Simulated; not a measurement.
# How long does HSE06 take for AuCd32S32?

The system is a supercell of composition AuCd32S32 with a charge of +1 per cell. A run at the HSE06 level (65 atoms, 1×1×1 shifted k mesh) took 35 s, on one NVIDIA GB200 GPU and 8 threads of an Arm Neoverse V2. Every run below took under a minute.

Cell: 65 atoms, edges of 11.649 Å, angles of 90°, 24.32 Å³ per atom. Single point with forces, populations and analysis of states, computed with an electronic-structure code. Settings: plane waves to 420 eV with PAW; a 1×1×1 shifted k mesh; no spin polarisation; symmetry off. HSE06 took 35 s on one NVIDIA GB200 GPU and 8 threads of an Arm Neoverse V2. Result: gap 2.69 eV, largest force 0.118 eV/Å.

Starting cell: 65 atoms, edges of 11.649 Å, angles of 90°, 24.32 Å³ per atom. Its atoms' positions may differ from those above. Relaxation of the atoms, computed with an electronic-structure code. Further output: populations. Settings: plane waves to 420 eV with PAW; a 1×1×1 shifted k mesh; no spin polarisation; symmetry off. PBEsol took 4.5 s on one NVIDIA GB200 GPU and 8 threads of an Arm Neoverse V2. Result: gap 1.65 eV.

The HSE06 run was launched with `dft run in.yaml --threads 8 --pin off --max-ram 118750MiB --runs-dir r --events-out ev --progress --plain --backend cuda --devices 0, --max-vram 170GiB`.

Each time is the wall time of a single run on a shared host, where other jobs can slow it. Other jobs may have used the GPU too. The program was a development build of December 2026, and later builds may differ in speed. Gaps lie between the cell's highest filled and lowest empty level on the k mesh. Results belong to these settings; their convergence is not shown here.
